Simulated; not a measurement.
# C2BFZn at 4 levels of theory: results, times and hardware

C2BFZn (SMILES F[B+]C#[C][Zn]) has 5 atoms, and is taken here with a charge of +1 and with spin multiplicity 2. A run at the CCSD(T)/def2-SVP level (87 basis functions) finished in 17 s, on 2 threads of an Arm Neoverse V1. Every run below took under a minute.

Neighbour distances: Zn–C 2.09 Å, B–F 1.24 Å, C–C 1.24 Å, B–C 1.41 Å. Single points, computed with an electronic-structure code. Settings: unrestricted. Each run used 2 threads of an Arm Neoverse V1.
- PBE0 (def2-TZVPD, 202 functions; also forces): 35 s; energy −1979.55345 hartree
- MP2 (def2-TZVPP, 188 functions; 9 frozen orbitals): 35 s; energy −1978.83506 hartree, correlation energy −1.38354 hartree
- CCSD(T) (def2-SVP, 87 functions; 9 frozen orbitals): 17 s; energy −1977.80698 hartree, correlation energy −0.83944 hartree

No ratio to PBE0/def2-TZVPD is drawn for MP2/def2-TZVPP or CCSD(T)/def2-SVP, since the runs differ in settings. ⟨S²⟩ of the unrestricted determinant reaches 0.98, against 0.75 for a pure spin state.

Another geometry was used too. Neighbour distances: Zn–C 2.09 Å, B–F 1.23 Å, C–C 1.23 Å, B–C 1.43 Å. Single point, computed with an electronic-structure code. Settings: def2-SVP (87 functions); unrestricted; no search from other starts. r²SCAN-D4 took 3.6 s on 2 threads of an Arm Neoverse V1. Result: energy −1979.41618 hartree.

The CCSD(T)/def2-SVP run was launched with `dft run input.yaml --threads 2 --pin off --max-ram 4350MiB --events-out events.jsonl --progress --plain --runs-dir runs`.

Times are wall-clock times, each measured once on a shared host, where other jobs can slow it. The times of the program are those of a development build of December 2026. Unless noted, its times include a search for a lower state from other starts. The results hold for the settings shown, and need not be converged.
